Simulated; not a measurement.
# SnSiNH4F: results and run times by method

SnSiNH4F (SMILES [NH2][Sn][SiH2]F) has 8 atoms, and is taken here as neutral and with spin multiplicity 1. A run at the r²SCAN-D4/def2-SVP level (92 basis functions) took 1.7 s, on 1 thread of an Intel Xeon 6975P-C (Granite Rapids). Every run below took under ten seconds.

Neighbour distances include: Sn–Si 2.62 Å, Sn–N 2.02 Å, Si–F 1.63 Å, Si–H 1.47 Å. Single points, run with an electronic-structure code. Each one ran with 1 thread of an Intel Xeon 6975P-C (Granite Rapids).
- r²SCAN-D4 (def2-SVP, 92 functions; no search from other starts; core potential): 1.7 s; energy −660.60527 hartree, HOMO–LUMO gap 2.56 eV
- HF (STO-3G, 50 functions): 0.68 s; energy −6403.01010 hartree

No ratio is drawn from the two times, since the runs differ in settings.

The r²SCAN-D4/def2-SVP run was launched with `dft run input.yaml --threads 1 --pin off --max-ram 2610MiB --events-out events.jsonl --progress --plain --runs-dir runs`.

Times are wall-clock times, each measured once on a shared host, where other jobs can slow it. The program was a development build of December 2026, and later builds may differ in speed. Unless noted, its times include a search for a lower state from other starts. Results belong to these settings; their convergence is not shown here.
